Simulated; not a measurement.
# CH6BGaS: results and run times by method

CH6BGaS has 10 atoms, and is taken here with a charge of −1 and with spin multiplicity 2. A run at the PBE0/def2-TZVPD level (228 basis functions) finished in 17 s, on 2 threads of an Arm Neoverse N1. Every run below took under a minute.

Neighbour distances include: Ga–S 2.20 Å, Ga–C 2.01 Å, B–C 1.51 Å, Ga–H 1.56 Å. Single point with forces, run with an electronic-structure code. Settings: pcseg-2 (221 functions); unrestricted. revPBE0 took 8.5 s on 4 threads of an AMD EPYC 9R45 (Zen 5). Result: energy −2389.49269 hartree.

Another geometry was used too. Neighbour distances include: Ga–S 2.22 Å, Ga–C 2.02 Å, B–C 1.53 Å, Ga–H 1.56 Å. Single point, run with an electronic-structure code. Settings: def2-TZVPD (228 functions); unrestricted; no search from other starts. PBE0 took 17 s on 2 threads of an Arm Neoverse N1. Result: energy −2389.19849 hartree.

The PBE0/def2-TZVPD run was launched with `dft run input.yaml --threads 2 --pin off --max-ram 4350MiB --events-out events.jsonl --progress --plain --runs-dir runs`.

Times are wall-clock times, each measured once on a shared host, where other jobs can slow it. The program was a development build of December 2026, and later builds may differ in speed. Unless noted, its times include a search for a lower state from other starts. Results belong to these settings; their convergence is not shown here.
